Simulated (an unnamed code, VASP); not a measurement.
# The cost of calculations on PdAgF3

The system is a crystal of composition PdAgF3. A relaxation of cell and atoms at the r²SCAN+rVV10 level (5 atoms, 6×6×6 k mesh) finished in 33 min in VASP, with 1 MPI rank on an Intel Xeon.

Starting cell: 5 atoms, space group R3m, edges of 4.206 Å, angles of 83.7°, 14.62 Å³ per atom. Relaxation of cell and atoms, run with VASP 6.6.1. Settings: plane waves to 660 eV with PAW (Ag, F, Pd); a 6×6×6 k mesh; no spin polarisation. r²SCAN+rVV10 took 33 min with 1 MPI rank on an Intel Xeon. Result: relaxed volume 14.43 Å³/atom, no gap.

The time of r²SCAN+rVV10 includes a first relaxation with PBE, which took 5.3 min.

Starting cell: 10 atoms, space group P1, edges of 4.194, 8.539 and 4.188 Å, angles of 81.9°, 82.4° and 83.1°, 14.64 Å³ per atom. Relaxation of cell and atoms, computed with the unnamed code. Further output: fields on a grid. Settings: plane waves to 420 eV with PAW; a 4×2×4 k mesh; no spin polarisation; PBEsol. Result: relaxed volume 15.44 Å³/atom, no gap.

Each step of the r²SCAN+rVV10 run was launched with `mpirun -np 1 vasp_std > vasp.out`.

Each time is the wall time of a single run on a host shared with other jobs, which makes it rough. The results hold for the settings shown, and need not be converged.
